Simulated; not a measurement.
# Timings for Pt2Si: PBE, CCSD(T) and more

Pt2Si has 3 atoms, and is taken here as neutral and with spin multiplicity 1. A run at the CCSD(T)/def2-TZVPP level (154 basis functions) took 24 s, on 4 threads of an Arm Neoverse V1, building on an earlier run.

Neighbour distances: Pt–Pt 2.49 Å, Pt–Si 2.21 Å. Single points, run with an electronic-structure code. Settings: no search from other starts; core potential; started from an earlier run. Each run used 4 threads of an Arm Neoverse V1.

| Method | Basis | Energy (hartree) | Correlation energy (hartree) | HOMO–LUMO gap (eV) | Dipole (D) | Wall time | Notes |
| --- | --- | --- | --- | --- | --- | --- | --- |
| PBE-D4 | def2-TZVP (117 functions) | −528.19361 | – | 0.84 | 0.14 | 1.2 s | also forces |
| r²SCAN-D4 | def2-TZVP (117 functions) | −528.30776 | – | 1.19 | – | 2.6 s |  |
| HF | def2-TZVP (117 functions) | −525.75729 | – | 7.50 | – | 0.65 s |  |
| PBE0-D4 | def2-TZVP (117 functions) | −528.08610 | – | 2.90 | – | 1.7 s |  |
| PBE-QIDH | def2-TZVP (117 functions) | −527.63479 | – | – | – | 2.8 s | 5 frozen orbitals |
| CCSD(T) | def2-TZVPP (154 functions) | −527.10659 | −1.34612 | – | – | 24 s | 5 frozen orbitals |

No ratio to PBE-D4/def2-TZVP is drawn for the higher levels, since the runs differ in settings.

The CCSD(T)/def2-TZVPP run was launched with `dft run in.yaml --threads 4 --pin off --events-out ev --progress --plain --max-ram 3916MiB`.

Each time is the wall time of a single run on a host shared with other jobs, which makes it rough. The times of the program are those of a development build of December 2026. The results hold for the settings shown, and need not be converged.
